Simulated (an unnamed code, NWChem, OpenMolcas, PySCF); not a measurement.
# How long does CCSD(T) take for CH5FOSn?

CH5FOSn (SMILES [CH3][SnH]([OH])[F]) has 9 atoms, and is taken here as neutral and with spin multiplicity 1. A run at the CCSD(T)/def2-SVP level (93 basis functions) finished in 47 s in the unnamed code, on 1 thread of an Arm Neoverse V1.

Neighbour distances include: Sn–F 1.93 Å, Sn–O 1.95 Å, Sn–C 2.12 Å, Sn–H 1.70 Å. Single points, computed with the unnamed code. Settings: def2-SVP (93 functions); core potential. Each run used 1 thread of an Arm Neoverse V1.

| Method | Energy (hartree) | Correlation energy (hartree) | HOMO–LUMO gap (eV) | Wall time | Notes |
| --- | --- | --- | --- | --- | --- |
| BLYP | −430.22594 | – | 5.49 | 8.1 s |  |
| PBE | −430.09649 | – | 5.60 | 8.1 s |  |
| r²SCAN | −430.31093 | – | 6.35 | 17 s |  |
| HF | −428.28535 | – | 15.18 | 3.9 s |  |
| B3LYP | −430.40965 | – | 7.61 | 11 s |  |
| PBE0 | −430.11630 | – | 8.26 | 10 s |  |
| ωB97M-V | −430.20606 | – | 12.50 | 98 s |  |
| B2PLYP | −429.87309 | – | – | 15 s | 7 frozen orbitals |
| MP2 | −428.92347 | −0.63812 | – | 4.5 s | 7 frozen orbitals |
| RPA@PBE | −429.23810 | −1.00516 | – | 19 s | 7 frozen orbitals |
| CCSD(T) | −428.96964 | −0.68429 | – | 47 s | 7 frozen orbitals |

With matching settings and hardware, r²SCAN took about 2.1 times as long as PBE, and ωB97M-V about 12 times. No ratio to PBE is drawn for some of the others, because of different settings, searches for a lower state or possibly different loads on the hosts. MP2 gives 93 % of the correlation energy of CCSD(T).

The geometry is the same as above. Single points, run with OpenMolcas 26.06. Settings: def2-SVP (93 functions); core potential. Each run used 1 thread of an Intel Xeon 6975P-C (Granite Rapids).

| Method | Energy (hartree) | Correlation energy (hartree) | HOMO–LUMO gap (eV) | Dipole (D) | Notes |
| --- | --- | --- | --- | --- | --- |
| PBE | −430.09649 | – | 5.60 | 2.71 | also forces |
| r²SCAN | −430.31087 | – | 6.35 | 2.84 | also forces |
| HF | −428.28535 | – | 15.18 | 3.23 | also forces |
| PBE0 | −430.11630 | – | 8.26 | 2.89 | also forces |
| B2PLYP | −429.87309 | – | – | – | 7 frozen orbitals |
| MP2 | −428.92347 | −0.63812 | – | – | 7 frozen orbitals |

The geometry is the same as above. Single points, run with NWChem 7.3.0. Settings: def2-SVP (93 functions); core potential. Each one ran with 1 thread of an Intel Xeon at 2.3 GHz.

| Method | Energy (hartree) | Correlation energy (hartree) | HOMO–LUMO gap (eV) | Dipole (D) | Notes |
| --- | --- | --- | --- | --- | --- |
| PBE | −430.09649 | – | 5.60 | 2.71 | also forces |
| PBE0 | −430.11630 | – | 8.26 | 2.89 | also forces |
| MP2 | −428.92347 | −0.63812 | – | – | 7 frozen orbitals; also forces |
| CCSD(T) | −428.96964 | −0.68429 | – | – | 7 frozen orbitals |

MP2 gives 93 % of the correlation energy of CCSD(T).

The geometry is the same as above. Single points with forces, run with PySCF 2.14.0. Hardware for each run: 1 thread of an Arm Neoverse V1.

| Method | Basis | Energy (hartree) | Correlation energy (hartree) | HOMO–LUMO gap (eV) | Dipole (D) | Notes |
| --- | --- | --- | --- | --- | --- | --- |
| PBE | 3-21G (68 functions) | −6213.07114 | – | 5.55 | 2.40 |  |
| HF | def2-SVP (93 functions) | −428.28535 | – | 15.18 | 3.23 | core potential |
| PBE0 | def2-SVP (93 functions) | −430.11630 | – | 8.26 | 2.89 | core potential |
| MP2 | 3-21G (68 functions) | −6210.63040 | −0.38114 | – | – | 21 frozen orbitals |

The CCSD(T)/def2-SVP (unnamed code) run was launched with `dft run run.yaml --threads 1 --pin off --max-ram 3480MiB --events-out events.jsonl --progress --plain --runs-dir runs`.

Times are wall-clock times, each measured once on a shared host, where other jobs can slow it. The times of the unnamed code are those of a development build of December 2026. Unless noted, its times include a search for a lower state from other starts. The results hold for the settings shown, and need not be converged.
